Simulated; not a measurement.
# The cost of calculations on C2H5B2Na

C2H5B2Na has 10 atoms, and is taken here as neutral and with spin multiplicity 1. A run at the r²SCAN-D4/def2-SVP level (96 basis functions) needed 1.6 s, on 2 threads of an Arm Neoverse V1. Every run below took under ten seconds.

Neighbour distances: Na–B 2.25 Å, B–C 1.36 to 1.38 Å, C–H 1.08 Å, B–H 1.16 Å. No bond of normal length joins CH4 and CHB2Na, which come within 2.70 Å. Single points, computed with an electronic-structure code. Hardware for each run: 2 threads of an Arm Neoverse V1.

| Method | Basis | Energy (hartree) | Wall time | Notes |
| --- | --- | --- | --- | --- |
| r²SCAN-D4 | def2-SVP (96 functions) | −290.82187 | 1.6 s | no search from other starts |
| HF | STO-3G (34 functions) | −286.12805 | 0.12 s |  |

No ratio is drawn from the two times, since the runs differ in settings.

The r²SCAN-D4/def2-SVP run was launched with `dft run input.yaml --threads 2 --pin off --max-ram 4350MiB --events-out events.jsonl --progress --plain --runs-dir runs`.

Each time is the wall time of a single run on a host shared with other jobs, which makes it rough. The program was a development build of December 2026, and later builds may differ in speed. Unless noted, its times include a search for a lower state from other starts. The results hold for the settings shown, and need not be converged.
